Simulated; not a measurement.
# C3H4ClF: results and run times by method

C3H4ClF (SMILES CC#CF.Cl) has 9 atoms, and is taken here as neutral and with spin multiplicity 1. A run at the r²SCAN-D4/def2-SVP level (94 basis functions) took 1.4 s, on 2 threads of an Arm Neoverse V2. Every run below took under ten seconds.

Neighbour distances: C–F 1.29 Å, C–C 1.20 to 1.45 Å, Cl–H 1.29 Å, C–H 1.09 Å. No bond of normal length joins C3H3F and HCl, which come within 2.29 Å. Single points, run with an electronic-structure code. Each one ran with 2 threads of an Arm Neoverse V2.
- r²SCAN-D4 (def2-SVP, 94 functions; no search from other starts): 1.4 s; energy −676.21670 hartree
- HF (STO-3G, 33 functions): 0.10 s; energy −667.03115 hartree

No cost ratio is given, since the runs differ in settings.

The r²SCAN-D4/def2-SVP run was launched with `dft run input.yaml --threads 2 --pin off --max-ram 4350MiB --events-out events.jsonl --progress --plain --runs-dir runs`.

Each time is the wall time of a single run on a host shared with other jobs, which makes it rough. The program was a development build of December 2026, and later builds may differ in speed. Unless noted, its times include a search for a lower state from other starts. Results belong to these settings; their convergence is not shown here.
